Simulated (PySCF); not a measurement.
# How long does PBE0 take for C7H5F5O2?

C7H5F5O2 (SMILES O=C1CCC(C(F)F)=C1OC(F)(F)F) has 19 atoms, and is taken here as neutral and with spin multiplicity 1. An NMR calculation at the PBE0/pcSseg-1 level (263 basis functions) finished in 32 s in PySCF, on 2 threads of an Intel Xeon 6975P-C (Granite Rapids). Every run below took under a minute.

Neighbour distances: C–F 1.32 to 1.35 Å, C–O 1.20 to 1.36 Å, C–C 1.34 to 1.53 Å, C–H 1.10 Å. NMR calculations, run with PySCF 2.14.0 (with in-house routines). Settings: pcSseg-1 (263 functions); density fitting. Hardware for each run: 2 threads of an Intel Xeon 6975P-C (Granite Rapids).

| Method | Mean C shielding (ppm) | Mean H shielding (ppm) | HOMO–LUMO gap (eV) | Wall time | Notes |
| --- | --- | --- | --- | --- | --- |
| PBE0 | 70.9 | 27.85 | 5.76 | 32 s | also field gradients |
| WP04 | 56.7 | 28.18 | 4.67 | 31 s |  |

No cost ratio is given, since the runs differ in settings.

Each time is the wall time of a single run on a host shared with other jobs, which makes it rough. Results belong to these settings; their convergence is not shown here.
